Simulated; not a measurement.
What HF and r²SCAN cost for C5H5F2

C5H5F2 (SMILES FCC(F)c1c[cH+]1) has 12 atoms, and is taken here with a charge of +1 and with spin multiplicity 1. A run at the r²SCAN-D4/def2-SVP level (123 basis functions) finished in 2.1 s, on 2 threads of an Intel Xeon at 2.7 GHz.

Neighbour distances: C–F 1.36 Å, C–C 1.37 to 1.56 Å, C–H 1.07 to 1.10 Å. Single points, computed with an electronic-structure code. Each one ran with 2 threads of an Intel Xeon at 2.7 GHz.

Method     Basis                     Energy (hartree)  Wall time  Notes
r²SCAN-D4  def2-SVP (123 functions)  −392.33183        2.1 s      no search from other starts
HF         STO-3G (40 functions)     −385.68497        0.30 s

No cost ratio is given, since the runs differ in settings.

The r²SCAN-D4/def2-SVP run was launched with:
    dft run input.yaml --threads 2 --pin off --max-ram 4350MiB --events-out events.jsonl --progress --plain --runs-dir runs

Times are wall-clock times, each measured once on a shared host, where other jobs can slow it. The program was a development build of December 2026, and later builds may differ in speed. Unless noted, its times include a search for a lower state from other starts. Results belong to these settings; their convergence is not shown here.
